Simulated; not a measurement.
How long does B2GP-PLYP take for CH6Si2?

CH6Si2 (SMILES C1[SiH2][SiH2]1) has 9 atoms, and is taken here as neutral and with spin multiplicity 3, which need not be its ground state. A run at the B2GP-PLYP/cc-pVTZ level (182 basis functions) took 26 s, on 2 threads of an AMD EPYC 7B13 (Zen 3). Every run below took under a minute.

Neighbour distances: Si–Si 2.25 Å, Si–C 1.90 Å, Si–H 1.48 Å, C–H 1.09 Å. Single points with forces, run with an electronic-structure code. Settings: unrestricted. Each run used 2 threads of an AMD EPYC 7B13 (Zen 3).

Method     Basis                    Energy (hartree)  Dipole (D)  Wall time  Notes
PBE        pcseg-2 (182 functions)  −620.18517        0.60        11 s
B2GP-PLYP  cc-pVTZ (182 functions)  −620.14381        –           26 s       11 frozen orbitals

No cost ratio is given, since the runs differ in settings.

The B2GP-PLYP/cc-pVTZ run was launched with:
    dft run in.yaml --threads 2 --pin off --events-out ev --progress --plain --max-ram 4352MiB

Each time is the wall time of a single run on a shared host, where other jobs can slow it. The program was a development build of December 2026, and later builds may differ in speed. Unless noted, its times include a search for a lower state from other starts. Results belong to these settings; their convergence is not shown here.
